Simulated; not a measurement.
Timings for C6H6BCl: HF and r²SCAN

C6H6BCl (SMILES C=CB1C=CC(Cl)=C1) has 14 atoms, and is taken here as neutral and with spin multiplicity 1. A run at the r²SCAN-D4/def2-SVP level (146 basis functions) finished in 6.3 s, on 2 threads of an Intel Xeon at 2.5 GHz (Skylake/Cascade Lake).

Neighbour distances: C–Cl 1.71 Å, C–C 1.33 to 1.49 Å, B–C 1.54 to 1.59 Å, C–H 1.08 to 1.09 Å. Single points, run with an electronic-structure code. Each one ran with 2 threads of an Intel Xeon at 2.5 GHz (Skylake/Cascade Lake).

Method     Basis                     Energy (hartree)  HOMO–LUMO gap (eV)  Wall time  Notes
r²SCAN-D4  def2-SVP (146 functions)  −716.71398        1.93                6.3 s      no search from other starts
HF         STO-3G (50 functions)     −706.77959        –                   0.82 s

No ratio is drawn from the two times, since the runs differ in settings.

The r²SCAN-D4/def2-SVP run was launched with:
    dft run input.yaml --threads 2 --pin off --max-ram 5220MiB --events-out events.jsonl --progress --plain --runs-dir runs

Each time is the wall time of a single run on a host shared with other jobs, which makes it rough. The times of the program are those of a development build of December 2026. Unless noted, its times include a search for a lower state from other starts. The results hold for the settings shown, and need not be converged.
